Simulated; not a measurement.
The cost of calculations on C2H6MoO4

C2H6MoO4 (SMILES C[O][Mo](=[O])(=[O])[O]C) has 13 atoms, and is taken here as neutral and with spin multiplicity 1. A run at the CCSD(T)/def2-TZVPP level (326 basis functions) needed 22 s, on one NVIDIA H100 GPU and 2 threads of an AMD EPYC 7R13 (Zen 3).

Neighbour distances: Mo–O 1.68 to 1.85 Å, C–O 1.41 Å, C–H 1.09 Å. Single points, run with an electronic-structure code. Settings: core potential. Each run used one NVIDIA H100 GPU and 2 threads of an AMD EPYC 7R13 (Zen 3).

Method     Basis                       Energy (hartree)  Correlation energy (hartree)  HOMO–LUMO gap (eV)  Dipole (D)  Wall time  Notes
BLYP-D4    def2-TZVPP (326 functions)  −449.20827        –                             4.65                –           10 s
revPBE-D4  def2-TZVPP (326 functions)  −449.24959        –                             4.68                –           6.0 s
B97M-V     def2-TZVPP (326 functions)  −449.17673        –                             5.20                –           11 s
r²SCAN-D4  def2-TZVPP (326 functions)  −449.12081        –                             5.07                3.40        11 s       also forces
BHLYP-D4   def2-TZVPP (326 functions)  −448.90757        –                             9.35                –           10 s
HSE06-D4   def2-TZVPP (326 functions)  −448.80694        –                             6.21                –           14 s
PBE0-D4    def2-TZVPP (326 functions)  −448.82546        –                             6.99                –           9.5 s
PBE-QIDH   def2-TZVPP (326 functions)  −448.70575        –                             –                   –           12 s       6 frozen orbitals
MP2        def2-QZVPP (603 functions)  −448.52975        −2.06528                      –                   –           13 s       6 frozen orbitals
RPA@PBE    def2-TZVPP (326 functions)  −449.12829        −2.80366                      –                   –           9.5 s      6 frozen orbitals
CCSD(T)    def2-TZVPP (326 functions)  −448.39810        −1.95674                      –                   –           22 s       6 frozen orbitals

No ratio to BLYP-D4/def2-TZVPP is drawn for the higher levels, because of different settings or a GPU on a shared host.

The CCSD(T)/def2-TZVPP run was launched with:
    dft run in.yaml --threads 2 --pin off --events-out ev --progress --plain --max-ram 32768MiB --backend cuda --devices 0, --max-vram 18GiB

Each time is the wall time of a single run on a host shared with other jobs, which makes it rough. Other jobs may have used the GPU too. The times of the program are those of a development build of December 2026. Unless noted, its times include a search for a lower state from other starts. Results belong to these settings; their convergence is not shown here.
